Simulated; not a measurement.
# How long does CCSD(T) take for CH4AlSi?

CH4AlSi has 7 atoms, and is taken here as neutral and with spin multiplicity 2. A run at the CCSD(T)/def2-TZVPP level (171 basis functions) needed 80 s, on 2 threads of an Arm Neoverse V1. Every run below took under five minutes.

Neighbour distances include: Al–Si 2.37 Å, Al–C 1.88 Å, Si–H 1.49 Å, Al–H 1.58 Å. Single points, run with an electronic-structure code. Settings: def2-TZVPP (171 functions); unrestricted. Each run used 2 threads of an Arm Neoverse V1.

| Method | Energy (hartree) | Correlation energy (hartree) | Wall time | Notes |
| --- | --- | --- | --- | --- |
| PBE-D4 | −571.94857 | – | 14 s |  |
| r²SCAN-D4 | −572.21816 | – | 26 s |  |
| B3LYP-D4 | −572.34756 | – | 16 s |  |
| PBE0-D4 | −572.00766 | – | 17 s |  |
| ωB97M-V | −572.21880 | – | 62 s |  |
| CCSD(T) | −571.31167 | −0.35163 | 80 s | 11 frozen orbitals |

No ratio to PBE-D4 is drawn for the higher levels, because of different settings or searches for a lower state. ⟨S²⟩ of the unrestricted determinant reaches 1.75, against 0.75 for a pure spin state.

The CCSD(T) run was launched with `dft run in.yaml --threads 2 --pin off --events-out ev --progress --plain --max-ram 4352MiB`.

Times are wall-clock times, each measured once on a host shared with other jobs, which makes it rough. The program was a development build of December 2026, and later builds may differ in speed. Unless noted, its times include a search for a lower state from other starts. Results belong to these settings; their convergence is not shown here.
